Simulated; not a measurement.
# How long does r²SCAN take for MgBi2O6?

The system is a crystal of composition MgBi2O6. A run at the r²SCAN level (18 atoms, 7×7×4 k mesh) needed 52 s, on 1 thread of an AMD EPYC 9R14 (Zen 4). Every run below took under a minute.

Cell: 18 atoms, space group P4_2/mnm, edges of 4.855, 4.855 and 9.815 Å, angles of 90°, 12.85 Å³ per atom. Single points with forces and stress, computed with an electronic-structure code. Settings: no spin polarisation.

| Method | Basis | k mesh | Gap (eV) | Pressure (GPa) | Largest force (eV/Å) | Wall time | Hardware | Notes |
| --- | --- | --- | --- | --- | --- | --- | --- | --- |
| PBE | PAW, 420 eV | 4×4×2 | 0.20 | 4.7 | 0.088 | 18 s | 1 thread, Arm Neoverse V1 |  |
| PBEsol | PAW (an earlier set), 420 eV | 7×7×4 | 0.05 | −0.5 | 0.120 | 2.9 s | 8 threads, AMD EPYC 9R45 (Zen 5) | also populations and field gradients |
| r²SCAN | PAW, 500 eV | 7×7×4 | none | −1.9 | 0.252 | 52 s | 1 thread, AMD EPYC 9R14 (Zen 4) | also populations, fields on a grid and field gradients |

No ratio to PBE is drawn for r²SCAN, since the runs differ in hardware and settings.

The r²SCAN run was launched with `dft run input.yaml --threads 1 --pin off --max-ram 2560MiB --backend cpu --events-out ev --progress --plain --runs-dir out`.

Times are wall-clock times, each measured once on a host shared with other jobs, which makes it rough. The program was a development build of December 2026, and later builds may differ in speed. Gaps are read on the k mesh, which can miss the band edges. The results hold for the settings shown, and need not be converged.
